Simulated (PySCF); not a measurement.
# How long does ωB97X take for C5H6N2?

C5H6N2 has 13 atoms, and is taken here with a charge of −1 and with spin multiplicity 2. A run at the ωB97X-D3(BJ)/ma-def2-SVP level (156 basis functions) needed 25 s in PySCF, on 1 thread of an Arm Neoverse V2. Every run below took under five minutes.

Neighbour distances: C–N 1.33 to 1.37 Å, C–C 1.39 to 1.41 Å, N–H 1.01 Å, C–H 1.09 to 1.10 Å. Single points, run with PySCF 2.14.0 (with in-house routines). Settings: unrestricted; density fitting. Each one ran with 1 thread of an Arm Neoverse V2.

| Method | Basis | Energy (hartree) | Wall time |
| --- | --- | --- | --- |
| BP86 | def2-SVPD (188 functions) | −303.40434 | 63 s |
| ωB97X-D3(BJ) | ma-def2-SVP (156 functions) | −303.51055 | 25 s |

No ratio is drawn from the two times, since the runs differ in settings. The highest filled level lies above zero in at least one run, where the extra charge is then held only by the finite basis.

Times are wall-clock times, each measured once on a host shared with other jobs, which makes it rough. Results belong to these settings; their convergence is not shown here.
